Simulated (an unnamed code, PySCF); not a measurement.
# Timings for C2H6Cl2Si: PBE, CCSD(T) and more

C2H6Cl2Si (SMILES ClC[SiH2]CCl) has 11 atoms, and is taken here as neutral and with spin multiplicity 1. A run at the CCSD(T)/def2-TZVPP level (272 basis functions) took 2.4 min in the unnamed code, on 4 threads of an Intel Xeon Platinum 8259CL (Cascade Lake).

Neighbour distances: C–Cl 1.79 Å, Si–C 1.88 Å, Si–H 1.49 Å, C–H 1.09 Å. Single points, run with the unnamed code. Hardware for each run: 4 threads of an Intel Xeon Platinum 8259CL (Cascade Lake).

| Method | Basis | Energy (hartree) | Correlation energy (hartree) | HOMO–LUMO gap (eV) | Dipole (D) | Wall time | Notes |
| --- | --- | --- | --- | --- | --- | --- | --- |
| LDA | def2-TZVPP (272 functions) | −1284.89263 | – | 5.69 | – | 2.5 s |  |
| BLYP-D4 | def2-TZVPP (272 functions) | −1289.75026 | – | 5.74 | – | 3.9 s |  |
| B97M-V | def2-TZVPP (272 functions) | −1289.47680 | – | 6.38 | – | 14 s |  |
| r²SCAN-D4 | def2-TZVPP (272 functions) | −1289.65338 | – | 6.36 | 1.52 | 8.5 s | also forces |
| HSE06-D4 | def2-TZVPP (272 functions) | −1289.24723 | – | 7.28 | – | 7.0 s |  |
| PBE0-D4 | def2-TZVPP (272 functions) | −1289.27492 | – | 8.06 | – | 6.5 s |  |
| r²SCANh-D4 | def2-TZVPP (272 functions) | −1289.64681 | – | 7.21 | – | 9.5 s |  |
| PBE-QIDH | def2-TZVPP (272 functions) | −1289.00449 | – | – | – | 8.5 s | 17 frozen orbitals |
| MP2 | def2-QZVPP (504 functions) | −1288.19256 | −0.92211 | – | – | 36 s | 17 frozen orbitals |
| RPA@PBE | def2-TZVPP (272 functions) | −1288.62186 | −1.44964 | – | – | 6.0 s | 17 frozen orbitals |
| CCSD(T) | def2-TZVPP (272 functions) | −1288.18980 | −0.95756 | – | – | 2.4 min | 17 frozen orbitals |

With matching settings and hardware, PBE-QIDH/def2-TZVPP took about 3.4 times as long as LDA/def2-TZVPP, RPA@PBE/def2-TZVPP about 2.4 times and CCSD(T)/def2-TZVPP about 56 times. No ratio to LDA/def2-TZVPP is drawn for r²SCAN-D4/def2-TZVPP or MP2/def2-QZVPP, since the runs differ in settings.

Another geometry was used too. Neighbour distances: C–Cl 1.79 Å, Si–C 1.89 to 1.90 Å, Si–H 1.49 Å, C–H 1.10 Å. NMR calculations, computed with PySCF 2.14.0 (with in-house routines). Settings: pcSseg-2 (285 functions); density fitting. Hardware for each run: 1 thread of an Intel Xeon 6975P-C (Granite Rapids).

| Method | Mean C shielding (ppm) | Mean H shielding (ppm) | HOMO–LUMO gap (eV) |
| --- | --- | --- | --- |
| PBE | 148.7 | 27.64 | 5.59 |
| B3LYP | 148.7 | 27.97 | 7.35 |

The CCSD(T)/def2-TZVPP run was launched with `dft run in.yaml --threads 4 --pin off --events-out ev --progress --plain --max-ram 10444MiB`.

Each time is the wall time of a single run on a shared host, where other jobs can slow it. The unnamed code was a development build of December 2026, and later builds may differ in speed. Unless noted, its times include a search for a lower state from other starts. The results hold for the settings shown, and need not be converged.
